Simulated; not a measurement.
# What r²SCAN and CCSD(T) cost for C4H6ClNSi

C4H6ClNSi (SMILES [SiH3]n1ccc(Cl)c1) has 13 atoms, and is taken here as neutral and with spin multiplicity 1. A run at the CCSD(T)/def2-SVP level (136 basis functions) needed 38 s, on 2 threads of an Arm Neoverse V2. Every run below took under a minute.

Neighbour distances include: C–Cl 1.72 Å, Si–N 1.77 Å, C–N 1.38 Å, C–C 1.37 to 1.42 Å. Single points, computed with an electronic-structure code. Each run used 2 threads of an Arm Neoverse V2.

| Method | Basis | Energy (hartree) | Correlation energy (hartree) | Wall time | Notes |
| --- | --- | --- | --- | --- | --- |
| MP2 | def2-TZVPP (323 functions) | −959.09509 | −1.15151 | 17 s | 15 frozen orbitals |
| CCSD(T) | def2-SVP (136 functions) | −958.46111 | −1.01208 | 38 s | 15 frozen orbitals |

No cost ratio is given, since the runs differ in settings.

Another geometry was used too. Neighbour distances include: C–Cl 1.72 Å, Si–N 1.75 Å, C–N 1.37 Å, C–C 1.36 to 1.42 Å. Single point, run with an electronic-structure code. Settings: def2-SVP (136 functions); no search from other starts. r²SCAN-D4 took 3.9 s on 2 threads of an Arm Neoverse V2. Result: energy −959.91029 hartree, HOMO–LUMO gap 5.06 eV.

The CCSD(T)/def2-SVP run was launched with `dft run input.yaml --threads 2 --pin off --max-ram 5220MiB --events-out events.jsonl --progress --plain --runs-dir runs`.

Times are wall-clock times, each measured once on a host shared with other jobs, which makes it rough. The times of the program are those of a development build of December 2026. Unless noted, its times include a search for a lower state from other starts. The results hold for the settings shown, and need not be converged.
